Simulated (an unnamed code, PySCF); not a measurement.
# How long does CCSD(T) take for AlF?

AlF has 2 atoms, and is taken here with a charge of +1 and with spin multiplicity 2. A run at the CCSD(T)/def2-QZVPP level (127 basis functions) took 7.0 s in the unnamed code, on 2 threads of an AMD EPYC 7R13 (Zen 3).

Neighbour distances: Al–F 1.66 Å. Single points, run with the unnamed code. Settings: unrestricted. Each run used 2 threads of an AMD EPYC 7R13 (Zen 3).

| Method | Basis | Energy (hartree) | Correlation energy (hartree) | Wall time | Notes |
| --- | --- | --- | --- | --- | --- |
| PBE-D4 | def2-TZVPP (73 functions) | −341.80347 | – | 0.56 s |  |
| r²SCAN-D4 | def2-TZVPP (73 functions) | −341.96509 | – | 1.1 s |  |
| B3LYP-D4 | def2-TZVPP (73 functions) | −342.05315 | – | 0.65 s |  |
| PBE0-D4 | def2-TZVPP (73 functions) | −341.82085 | – | 0.76 s |  |
| ωB97M-V | def2-TZVPP (73 functions) | −341.99480 | – | 1.7 s |  |
| B2PLYP | def2-TZVPP (73 functions) | −341.86947 | – | 1.1 s | 6 frozen orbitals |
| CCSD(T) | def2-TZVPP (73 functions) | −341.44811 | −0.29082 | 1.6 s | 6 frozen orbitals |
| CCSD(T) | def2-QZVPP (127 functions) | −341.48659 | −0.31705 | 7.0 s | 6 frozen orbitals |

No ratio to PBE-D4/def2-TZVPP is drawn for the higher levels, because of different settings or searches for a lower state.

Another geometry was used too. Neighbour distances: Al–F 1.61 Å. Single points, computed with PySCF 2.14.0. Settings: unrestricted. Each one ran with 1 thread of an Intel Xeon at 2.3 GHz.

| Method | Basis | Energy (hartree) | Correlation energy (hartree) |
| --- | --- | --- | --- |
| PBE | cc-pVQZ (114 functions) | −341.81308 | – |
| HF | cc-pVQZ (114 functions) | −341.17033 | – |
| B3LYP | cc-pVQZ (114 functions) | −342.06330 | – |
| MP2 | cc-pVQZ (114 functions) | −341.54382 | −0.37350 |
| CCSD(T) | cc-pVTZ (64 functions) | −341.52348 | −0.36805 |

The CCSD(T)/def2-QZVPP run was launched with `dft run in.yaml --threads 2 --pin off --events-out ev --progress --plain --max-ram 22528MiB --backend cpu`.

Each time is the wall time of a single run on a host shared with other jobs, which makes it rough. The unnamed code was a development build of December 2026, and later builds may differ in speed. Unless noted, its times include a search for a lower state from other starts. Results belong to these settings; their convergence is not shown here.
